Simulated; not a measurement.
# Timings for C2H6SSi: r²SCAN, PBE0 and more

C2H6SSi (SMILES [SiH3]C1CS1) has 10 atoms, and is taken here as neutral and with spin multiplicity 1. A geometry optimisation at the PBE0/def2-SVP level (94 basis functions) finished in 17 s, on 2 threads of an Intel Xeon Platinum 8375C (Ice Lake). Every run below took under a minute.

Neighbour distances include: C–S 1.80 to 1.82 Å, Si–C 1.89 Å, C–C 1.48 Å, Si–H 1.46 Å. Single points, computed with an electronic-structure code. Each run used 1 thread of an AMD EPYC (Zen 3).
- r²SCAN-D4 (def2-SVP, 94 functions; no search from other starts): 6.7 s; energy −767.09637 hartree
- HF (STO-3G, 34 functions): 1.1 s; energy −757.05499 hartree

No ratio is drawn from the two times, since the runs differ in settings.

Neighbour distances at the start include: C–S 1.64 to 1.71 Å, Si–C 1.82 Å, C–C 1.47 Å, Si–H 1.47 to 1.51 Å. Geometry optimisation, run with an electronic-structure code. Settings: def2-SVP (94 functions). PBE0 took 17 s on 2 threads of an Intel Xeon Platinum 8375C (Ice Lake). Result: energy −766.84297 hartree, dipole 1.61 D.

The PBE0/def2-SVP run was launched with `dft run input.yaml --threads 2 --pin off --max-ram 3072MiB --backend cpu --events-out ev --progress --plain --runs-dir out`.

Each time is the wall time of a single run on a host shared with other jobs, which makes it rough. The program was a development build of December 2026, and later builds may differ in speed. Unless noted, its times include a search for a lower state from other starts. The results hold for the settings shown, and need not be converged.
